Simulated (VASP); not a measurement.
Timings for KBeH3: PBE and r²SCAN

The system is a crystal of composition KBeH3. A relaxation of cell and atoms at the r²SCAN level (5 atoms, 8×8×8 k mesh) finished in 3.8 min in VASP, with 1 MPI rank on an AMD EPYC 7R13 (Zen 3). Every run below took under five minutes.

Starting cell: 5 atoms, space group Pm-3m, edges of 3.634 Å, angles of 90°, 9.60 Å³ per atom. Relaxation of cell and atoms, computed with VASP 6.6.1. Settings: plane waves to 660 eV with PAW (Be, H, K_sv); an 8×8×8 k mesh; no spin polarisation. r²SCAN took 3.8 min with 1 MPI rank on an AMD EPYC 7R13 (Zen 3). Result: relaxed volume 9.31 Å³/atom, gap 0.76 eV.

The time of r²SCAN includes a first relaxation with PBE, which took 41 s. A busy host probably lengthened the run of r²SCAN.

Another cell: 5 atoms, space group Pm-3m, edges of 3.616 Å, angles of 90°, 9.46 Å³ per atom. Single point, run with VASP 6.6.1. Settings: plane waves to 600 eV with PAW (Be, H, K_sv); a 7×7×7 k mesh; no spin polarisation. PBE took 8.5 s with 1 MPI rank on an Intel Xeon 6975P-C (Granite Rapids). Result: gap 0.87 eV, pressure −0.3 GPa.

Each step of the r²SCAN run was launched with:
    mpirun -np 1 vasp_std > vasp.out

Each time is the wall time of a single run on a host shared with other jobs, which makes it rough. Gaps are read on the k mesh, which can miss the band edges. The results hold for the settings shown, and need not be converged.
